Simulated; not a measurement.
# CH9NOSi3 at 3 levels of theory: results, times and hardware

CH9NOSi3 (SMILES N[SiH]1C[SiH2][SiH2]O1) has 15 atoms, and is taken here as neutral and with spin multiplicity 1. A run at the CCSD(T)/def2-SVP level (141 basis functions) needed 18 s, on 4 threads of an Arm Neoverse V1.

Neighbour distances include: Si–Si 2.36 Å, Si–O 1.68 to 1.69 Å, Si–N 1.72 Å, Si–C 1.88 to 1.90 Å. Single points, run with an electronic-structure code. Hardware for each run: 4 threads of an Arm Neoverse V1.

| Method | Basis | Energy (hartree) | Correlation energy (hartree) | Wall time | Notes |
| --- | --- | --- | --- | --- | --- |
| MP2 | def2-TZVPP (345 functions) | −1040.45316 | −0.98369 | 9.0 s | 18 frozen orbitals |
| CCSD(T) | def2-SVP (141 functions) | −1039.81747 | −0.87497 | 18 s | 18 frozen orbitals |

No ratio is drawn from the two times, since the runs differ in settings.

Another geometry was used too. Neighbour distances include: Si–Si 2.31 Å, Si–O 1.63 to 1.64 Å, Si–N 1.72 Å, Si–C 1.91 to 1.92 Å. Single point, run with an electronic-structure code. Settings: def2-SVP (141 functions); no search from other starts. r²SCAN-D4 took 2.2 s on 4 threads of an Arm Neoverse V1. Result: energy −1041.51564 hartree.

The CCSD(T)/def2-SVP run was launched with `dft run input.yaml --threads 4 --pin off --max-ram 7830MiB --events-out events.jsonl --progress --plain --runs-dir runs`.

Each time is the wall time of a single run on a shared host, where other jobs can slow it. The program was a development build of December 2026, and later builds may differ in speed. Unless noted, its times include a search for a lower state from other starts. Results belong to these settings; their convergence is not shown here.
